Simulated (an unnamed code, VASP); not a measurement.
# ZrSeS at 5 levels of theory: results, times and hardware

The system is a slab of composition ZrSeS. A run at the HSE06 level (3 atoms, 6×6×1 k mesh) took 2.7 min in the unnamed code, on 4 threads of an Arm Neoverse V1.

Cell: 3 atoms, edges of 3.643, 3.643 and 31.134 Å, angles of 90°, 90° and 120°. Single points with forces and stress, run with the unnamed code. Settings: no spin polarisation.

| Method | Basis | k mesh | Gap (eV) | Largest force (eV/Å) | Wall time | Hardware | Notes |
| --- | --- | --- | --- | --- | --- | --- | --- |
| PBE | PAW, 420 eV | 6×6×1 | 0.99 | 0.218 | 2.7 s | 4 threads, Arm Neoverse V1 | also fields on a grid |
| r²SCAN | PAW, 500 eV | 12×12×1 | 1.22 | 0.003 | 13 s | 4 threads, Arm Neoverse V1 | also bands on a path |
| HSE06 | PAW, 420 eV | 6×6×1 | 1.75 | 0.142 | 2.7 min | 4 threads, Arm Neoverse V1 | also bands on a path |
| HSE06 | PAW, 420 eV | 6×6×1 | 1.75 | 0.142 | 44 s | 1 × NVIDIA H100 + 2 threads, AMD EPYC 7R13 (Zen 3) | also bands on a path and fields on a grid |
| PBE0 | PAW, 420 eV | 6×6×1 | 2.45 | 0.149 | 2.7 min | 4 threads, Arm Neoverse V1 | also bands on a path |

No ratio to PBE is drawn for the higher levels, since the runs differ in hardware or settings. The gap is 0.76 eV wider with HSE06 (CPU) than with PBE.

The cell is the same as above. Single points with forces and stress, run with VASP 6.6.1. Settings: a 6×6×1 k mesh; no spin polarisation.

| Method | Basis | Gap (eV) | Largest force (eV/Å) | Hardware | Notes |
| --- | --- | --- | --- | --- | --- |
| PBE | PAW (S, Se, Zr_sv), 400 eV | 0.99 | 0.233 | 1 MPI rank, Intel Xeon | also fields on a grid |
| r²SCAN | PAW (S, Se, Zr_sv), 520 eV | 1.29 | 0.005 | 1 MPI rank, Intel Xeon Platinum 8259CL (Cascade Lake) |  |
| PBE0 | PAW (S, Se, Zr_sv), 400 eV | 2.46 | 0.168 | 1 MPI rank, Intel Xeon Platinum 8259CL (Cascade Lake) |  |

The gap is 1.47 eV wider with PBE0 than with PBE.

The starting cell is the same as above. Relaxation of the atoms and part of the cell, run with the unnamed code. Further output: fields on a grid. Settings: plane waves to 420 eV with PAW; a 6×6×1 k mesh; no spin polarisation. HSE06 took 5.8 min on 4 threads of an Arm Neoverse V1. Result: gap 1.74 eV.

Another structure of this composition, at the start: 3 atoms, edges of 3.640, 3.640 and 31.134 Å, angles of 90°, 90° and 120°. Relaxations of the atoms and part of the cell, computed with the unnamed code. Settings: a 12×12×1 k mesh; no spin polarisation. Each run used 4 threads of an Arm Neoverse V1.

| Method | Basis | Gap (eV) | Wall time |
| --- | --- | --- | --- |
| LDA | PAW, 420 eV | 0.79 | 24 s |
| r²SCAN | PAW, 500 eV | 1.22 | 44 s |

No cost ratio is given, since the runs differ in settings.

The HSE06 (single point, CPU) run was launched with `dft run input.yaml --threads 4 --pin off --max-ram 5529MiB --backend cpu --events-out ev --progress --plain --runs-dir out`.

Times are wall-clock times, each measured once on a host shared with other jobs, which makes it rough. Other jobs may have used the GPU too. The unnamed code was a development build of December 2026, and later builds may differ in speed. Gaps lie between the cell's highest filled and lowest empty level on the k mesh. Results belong to these settings; their convergence is not shown here.
